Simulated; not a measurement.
# What PBE and PBE0 cost for C35H27F3OS4

C35H27F3OS4 (SMILES COc1ccc(-c2cc(C)c(-c3cc(C)c(-c4cc(C)c(-c5cc(C)c(-c6ccc(C(F)=C(F)F)cc6)s5)s4)s3)s2)cc1) has 70 atoms, and is taken here as neutral and with spin multiplicity 3, which need not be its ground state. A run at the PBE0-D4/def2-SVP level (753 basis functions) needed 15 s, on one NVIDIA H100 GPU and 4 threads of an AMD EPYC 7R13 (Zen 3).

Neighbour distances include: C–S 1.75 to 1.76 Å, C–F 1.32 to 1.36 Å, C–O 1.36 to 1.41 Å, C–C 1.36 to 1.50 Å. Single points, run with an electronic-structure code. Settings: def2-SVP (753 functions); unrestricted; no search from other starts; density fitting. Each one ran with one NVIDIA H100 GPU and 4 threads of an AMD EPYC 7R13 (Zen 3).

| Method | Energy (hartree) | Wall time | Notes |
| --- | --- | --- | --- |
| PBE-D4 | −3313.06524 | 7.5 s | started from an earlier run |
| PBE0-D4 | −3313.27967 | 15 s |  |

No cost ratio is given, since the runs differ in settings.

The PBE0-D4 run was launched with `dft run in.yaml --threads 4 --pin off --events-out ev --progress --plain --max-ram 41984MiB --backend cuda --devices 0, --max-vram 37GiB`.

Times are wall-clock times, each measured once on a shared host, where other jobs can slow it. Other jobs may have used the GPU too. The program was a development build of December 2026, and later builds may differ in speed. Results belong to these settings; their convergence is not shown here.
